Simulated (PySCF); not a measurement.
C7H4ClF3 at 2 levels of theory: results, times and hardware

C7H4ClF3 (SMILES FC(F)(F)c1ccc(Cl)cc1) has 15 atoms, and is taken here as neutral and with spin multiplicity 1. An NMR calculation at the PBE0/pcSseg-1 level (214 basis functions) finished in 28 s in PySCF, on 1 thread of an AMD EPYC 7R43 (Zen 3).

Neighbour distances: C–Cl 1.73 Å, C–F 1.33 to 1.34 Å, C–C 1.39 to 1.50 Å, C–H 1.09 Å. TDDFT calculation with polarisability, run with PySCF 2.14.0 (with in-house routines). Settings: def2-SVPD (268 functions); density fitting; continuum solvent, methanol. ωB97X-D (6 singlets) took 53 s on 1 thread of an AMD EPYC 7R43 (Zen 3). Result: lowest singlet excitation 5.33 eV, HOMO–LUMO gap 9.88 eV.

The geometry is the same as above. NMR calculation, computed with PySCF 2.14.0 (with in-house routines). Settings: pcSseg-1 (214 functions); density fitting; continuum solvent, methanol. PBE0 took 28 s on 1 thread of an AMD EPYC 7R43 (Zen 3). Result: mean C shielding 48.6 ppm, mean H shielding 23.32 ppm, HOMO–LUMO gap 6.46 eV.

Times are wall-clock times, each measured once on a host shared with other jobs, which makes it rough. The results hold for the settings shown, and need not be converged.
